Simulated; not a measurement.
# ZnGa48N48 at 3 levels of theory: results, times and hardware

The system is a supercell of composition ZnGa48N48 with a charge of +1 per cell. A run at the HSE06 level (97 atoms, 1×1×1 shifted k mesh) finished in 2.2 min, on one NVIDIA H100 GPU and 4 threads of an AMD EPYC 7R13 (Zen 3), building on an earlier run. Every run below took under five minutes.

Cell: 97 atoms, edges of 11.150, 11.150 and 10.487 Å, angles of 90°, 90° and 120°, 11.64 Å³ per atom. Single points with forces, computed with an electronic-structure code. Settings: spin-polarised; total moment held. Each run used one NVIDIA H100 GPU and 4 threads of an AMD EPYC 7R13 (Zen 3).
- PBE (plane waves to 420 eV with PAW (an earlier set); 2×2×2 shifted mesh; started from an earlier run; also populations, field gradients and analysis of states): 38 s; no gap, largest force 0.216 eV/Å, net moment 1.00 μB
- r²SCAN (plane waves to 500 eV with PAW (an earlier set); 1×1×1 shifted mesh): 11 s; gap 0.42 eV, largest force 0.178 eV/Å, net moment 1.00 μB
- HSE06 (plane waves to 420 eV with PAW (an earlier set); 1×1×1 shifted mesh; started from an earlier run; also populations, field gradients and analysis of states): 2.2 min; gap 0.84 eV, largest force 0.193 eV/Å, net moment 1.00 μB

No ratio to PBE is drawn for r²SCAN or HSE06, since the runs differ in settings.

Each time is the wall time of a single run on a shared host, where other jobs can slow it. Other jobs may have used the GPU too. The times of the program are those of a development build of December 2026. With spin, its times can include a search for a lower state. Gaps lie between the cell's highest filled and lowest empty level on the k mesh. The results hold for the settings shown, and need not be converged.
